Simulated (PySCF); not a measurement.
# Timings for NdH8O4: PBE, B3LYP and more

NdH8O4 has 13 atoms, and is taken here with a charge of +3 and with spin multiplicity 1. A run at the B3LYP level (129 basis functions) took 15 s in PySCF, on 2 threads of an Arm Neoverse V1, building on an earlier run.

Neighbour distances: Nd–O 2.37 Å, O–H 0.99 Å. Single points with forces, run with PySCF 2.14.0. Settings: Nd lcecp-1-SVP with ECP49, O def2-SVP, H def2-SVP (129 functions); density fitting; 3 f electrons in the core, outside the multiplicity; started from an earlier run. Each one ran with 2 threads of an Arm Neoverse V1.
- PBE: 16 s; energy −338.13058 hartree, HOMO–LUMO gap 5.82 eV
- M06-L: 20 s; energy −338.41537 hartree, HOMO–LUMO gap 6.74 eV
- HF: 4.5 s; energy −336.49798 hartree, HOMO–LUMO gap 17.23 eV
- B3LYP: 15 s; energy −338.46209 hartree, HOMO–LUMO gap 8.01 eV

No ratio to PBE is drawn for M06-L or B3LYP, because of a start from an earlier run.

The B3LYP run was launched with `OMP_NUM_THREADS=2 python run.py`.

Times are wall-clock times, each measured once on a shared host, where other jobs can slow it. Results belong to these settings; their convergence is not shown here.
